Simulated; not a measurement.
# What BLYP and CCSD(T) cost for C2H7InSn

C2H7InSn (SMILES [CH3][SnH]1[CH2][InH]1) has 11 atoms, and is taken here as neutral and with spin multiplicity 1. A run at the CCSD(T)/def2-TZVPP level (260 basis functions) finished in 3.5 min, on 4 threads of an Intel Xeon Platinum 8488C (Sapphire Rapids). Every run below took under five minutes.

Neighbour distances include: In–Sn 2.72 Å, Sn–C 2.15 to 2.22 Å, In–C 2.17 Å, Sn–H 1.72 Å. Single points, run with an electronic-structure code. Settings: core potential. Each run used 4 threads of an Intel Xeon Platinum 8488C (Sapphire Rapids).

| Method | Basis | Energy (hartree) | Correlation energy (hartree) | HOMO–LUMO gap (eV) | Dipole (D) | Wall time | Notes |
| --- | --- | --- | --- | --- | --- | --- | --- |
| BLYP-D4 | def2-TZVPP (260 functions) | −484.68957 | – | 1.86 | – | 2.4 s |  |
| revPBE-D4 | def2-TZVPP (260 functions) | −484.91972 | – | 1.99 | – | 2.2 s |  |
| B97M-V | def2-TZVPP (260 functions) | −484.82996 | – | 2.08 | – | 7.0 s |  |
| r²SCAN-D4 | def2-TZVPP (260 functions) | −484.92595 | – | 2.32 | 1.11 | 4.4 s | also forces |
| HSE06-D4 | def2-TZVPP (260 functions) | −484.72633 | – | 2.74 | – | 3.5 s |  |
| PBE0-D4 | def2-TZVPP (260 functions) | −484.73491 | – | 3.48 | – | 3.3 s |  |
| r²SCAN0-D4 | def2-TZVPP (260 functions) | −484.85572 | – | 3.71 | – | 4.5 s |  |
| PBE-QIDH | def2-TZVPP (260 functions) | −484.31464 | – | – | – | 7.0 s | 10 frozen orbitals |
| MP2 | def2-QZVPP (488 functions) | −483.73054 | −1.40313 | – | – | 23 s | 10 frozen orbitals |
| RPA@PBE | def2-TZVPP (260 functions) | −483.75544 | −1.49754 | – | – | 7.5 s | 10 frozen orbitals |
| CCSD(T) | def2-TZVPP (260 functions) | −483.35535 | −1.03470 | – | – | 3.5 min | 10 frozen orbitals |

With matching settings and hardware, PBE-QIDH/def2-TZVPP took about 2.9 times as long as BLYP-D4/def2-TZVPP, RPA@PBE/def2-TZVPP about 3.1 times and CCSD(T)/def2-TZVPP about 87 times. No ratio to BLYP-D4/def2-TZVPP is drawn for r²SCAN-D4/def2-TZVPP or MP2/def2-QZVPP, since the runs differ in settings.

The CCSD(T)/def2-TZVPP run was launched with `dft run in.yaml --threads 4 --pin off --events-out ev --progress --plain --max-ram 10444MiB`.

Times are wall-clock times, each measured once on a shared host, where other jobs can slow it. The times of the program are those of a development build of December 2026. Unless noted, its times include a search for a lower state from other starts. Results belong to these settings; their convergence is not shown here.
